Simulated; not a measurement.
How long does r²SCAN take for Fe2Al?

The system is a crystal of composition Fe2Al. A relaxation of cell and atoms at the r²SCAN level (6 atoms, 10×10×10 k mesh) took 2.9 min, on 1 thread of a virtual AMD Turin (Zen 5).

Starting cell: 6 atoms, space group Fd-3m, edges of 4.739 Å, angles of 60°, 12.55 Å³ per atom. Relaxations of cell and atoms, run with an electronic-structure code. Further output: populations. Settings: a 10×10×10 k mesh; spin-polarised.

Method  Basis        Relaxed volume (Å³/atom)  Gap (eV)  Net moment (μB)  Wall time  Hardware
PBE     PAW, 420 eV  12.51                     none      6.92             2.1 min    1 thread, Arm Neoverse V1
r²SCAN  PAW, 500 eV  12.96                     none      9.31             2.9 min    1 thread, virtual AMD Turin (Zen 5)

No ratio is drawn from the two times, since the runs differ in hardware and settings.

The r²SCAN run was launched with:
    dft run input.yaml --threads 1 --pin off --max-ram 3072MiB --backend cpu --events-out ev --progress --plain --runs-dir out

Each time is the wall time of a single run on a shared host, where other jobs can slow it. The program was a development build of December 2026, and later builds may differ in speed. With spin, its times can include a search for a lower state. Some runs may not have reached the lowest state. The results hold for the settings shown, and need not be converged.
